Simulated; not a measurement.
CH7BClNSi at 8 levels of theory: results, times and hardware

CH7BClNSi has 12 atoms, and is taken here as neutral and with spin multiplicity 1. A run at the CCSD(T)/def2-TZVPP level (275 basis functions) needed 3.5 min, on 4 threads of an Arm Neoverse V1. Every run below took under five minutes.

Neighbour distances include: Si–Cl 2.11 Å, B–Si 2.00 Å, C–N 1.49 Å, B–N 1.59 Å. Single points, run with an electronic-structure code. Hardware for each run: 4 threads of an Arm Neoverse V1.

Method     Basis                       Energy (hartree)  Correlation energy (hartree)  HOMO–LUMO gap (eV)  Dipole (D)  Wall time  Notes
PBE-D4     def2-TZVPP (275 functions)  −871.22814        –                             5.40                3.73        3.2 s      also forces
r²SCAN-D4  def2-TZVPP (275 functions)  −871.59794        –                             6.09                3.76        6.0 s      also forces
PBE0-D4    def2-TZVPP (275 functions)  −871.31394        –                             7.47                –           4.0 s
ωB97M-V    def2-TZVPP (275 functions)  −871.61933        –                             11.17               3.71        15 s       also forces
ωB97X-V    def2-TZVPP (275 functions)  −871.58181        –                             11.77               –           10 s
B2PLYP     def2-TZVPP (275 functions)  −871.36201        –                             –                   –           7.0 s      13 frozen orbitals
MP2        def2-QZVPP (521 functions)  −870.52028        −0.87659                      –                   –           32 s       13 frozen orbitals
CCSD(T)    def2-TZVPP (275 functions)  −870.52482        −0.90836                      –                   –           3.5 min    13 frozen orbitals

At the same numerical settings on the same kind of machine, r²SCAN-D4/def2-TZVPP took about 1.9 times as long as PBE-D4/def2-TZVPP, and ωB97M-V/def2-TZVPP about 4.8 times. No ratio to PBE-D4/def2-TZVPP is drawn for the other higher levels, since the runs differ in settings.

The CCSD(T)/def2-TZVPP run was launched with:
    dft run in.yaml --threads 4 --pin off --events-out ev --progress --plain --max-ram 10444MiB

Times are wall-clock times, each measured once on a shared host, where other jobs can slow it. The program was a development build of December 2026, and later builds may differ in speed. Unless noted, its times include a search for a lower state from other starts. The results hold for the settings shown, and need not be converged.
